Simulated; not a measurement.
# Ga5Sb4H16: results and run times by method

Ga5Sb4H16 has 25 atoms, and is taken here with a charge of −1 and with spin multiplicity 3, which need not be its ground state. A run at the PBE0-D4/def2-TZVP level (536 basis functions) finished in 35 s, on one NVIDIA H100 GPU and 2 threads of an AMD EPYC 7R13 (Zen 3).

Neighbour distances: Ga–Sb 2.66 to 2.70 Å, Sb–H 1.71 Å, Ga–H 1.57 Å. Single points, run with an electronic-structure code. Settings: def2-TZVP (536 functions); unrestricted; no search from other starts; density fitting; core potential. Each one ran with one NVIDIA H100 GPU and 2 threads of an AMD EPYC 7R13 (Zen 3).

| Method | Energy (hartree) | Wall time | Notes |
| --- | --- | --- | --- |
| PBE-D4 | −10593.49896 | 19 s | started from an earlier run |
| PBE0-D4 | −10593.74892 | 35 s |  |

No cost ratio is given, since the runs differ in settings. The highest filled level lies above zero in at least one run, where the extra charge is then held only by the finite basis.

The PBE0-D4 run was launched with `dft run in.yaml --threads 2 --pin off --events-out ev --progress --plain --max-ram 22528MiB --backend cuda --devices 0, --max-vram 18GiB`.

Times are wall-clock times, each measured once on a host shared with other jobs, which makes it rough. Other jobs may have used the GPU too. The times of the program are those of a development build of December 2026. The results hold for the settings shown, and need not be converged.
